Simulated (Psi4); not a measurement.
# What HF and B3LYP cost for C3H7NO

C3H7NO (SMILES CN(C)C=O) has 12 atoms, and is taken here as neutral and with spin multiplicity 3, which need not be its ground state. A run at the B3LYP/6-31G* level (89 basis functions) took 79 s in Psi4, on 1 thread of an Intel Xeon Platinum 8375C (Ice Lake). Every run below took under five minutes.

Neighbour distances: C–O 1.21 Å, C–N 1.35 to 1.44 Å, C–H 1.09 to 1.11 Å. Single points, run with Psi4 1.11. Settings: unrestricted. Each run used 1 thread of an Intel Xeon Platinum 8375C (Ice Lake).

| Method | Basis | Energy (hartree) | Dipole (D) | Wall time | Notes |
| --- | --- | --- | --- | --- | --- |
| HF | 3-21G (59 functions) | −245.44391 | 4.53 | 2.4 s |  |
| B3LYP | 6-31G* (89 functions) | −248.31822 | 5.13 | 79 s | Cartesian functions; also forces |
| HSE06 | 6-31G* (84 functions) | −248.04817 | 5.15 | 3.7 min | also forces |

No ratio to HF/3-21G is drawn for B3LYP/6-31G* or HSE06/6-31G*, since the runs differ in settings.

The B3LYP/6-31G* run was launched with `psi4 -i input.in -o input.out -n 1`.

Each time is the wall time of a single run on a shared host, where other jobs can slow it. The results hold for the settings shown, and need not be converged.
